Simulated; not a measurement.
# C8H14O3Zr: results and run times by method

C8H14O3Zr has 26 atoms, and is taken here with a charge of +1 and with spin multiplicity 2. A run at the ωB97X/def2-mTZVPP level (327 basis functions) took 7.0 s, on one NVIDIA H100 GPU and 11 threads of an AMD EPYC 7R13 (Zen 3). Every run below took under a minute.

Neighbour distances include: Zr–O 1.94 Å, Zr–C 2.54 Å, C–O 1.38 Å, C–C 1.41 Å. Single points, run with an electronic-structure code. Settings: unrestricted. Each run used 11 threads of an AMD EPYC 7R13 (Zen 3).
- LDA (def2-SVP, 255 functions; core potential; also forces): 23 s; energy −580.87348 hartree
- PBE0-DH (STO-3G, 96 functions; 25 frozen orbitals): 12 s; energy −4036.04774 hartree

No cost ratio is given, since the runs differ in settings.

Another geometry was used too. Neighbour distances include: Zr–O 1.90 to 2.18 Å, Zr–C 2.43 to 2.65 Å, C–O 1.17 to 1.49 Å, C–C 1.13 to 1.63 Å. The geometry need not be a minimum. Single point, computed with an electronic-structure code. Settings: def2-mTZVPP (327 functions); unrestricted; no search from other starts; core potential. ωB97X took 7.0 s on one NVIDIA H100 GPU and 11 threads of an AMD EPYC 7R13 (Zen 3). Result: energy −585.53508 hartree.

The ωB97X/def2-mTZVPP run was launched with `dft run in.yaml --threads 11 --pin off --events-out ev --progress --plain --max-ram 174080MiB --backend cuda --devices 0, --max-vram 75GiB`.

Times are wall-clock times, each measured once on a host shared with other jobs, which makes it rough. The program was a development build of December 2026, and later builds may differ in speed. Unless noted, its times include a search for a lower state from other starts. The results hold for the settings shown, and need not be converged.
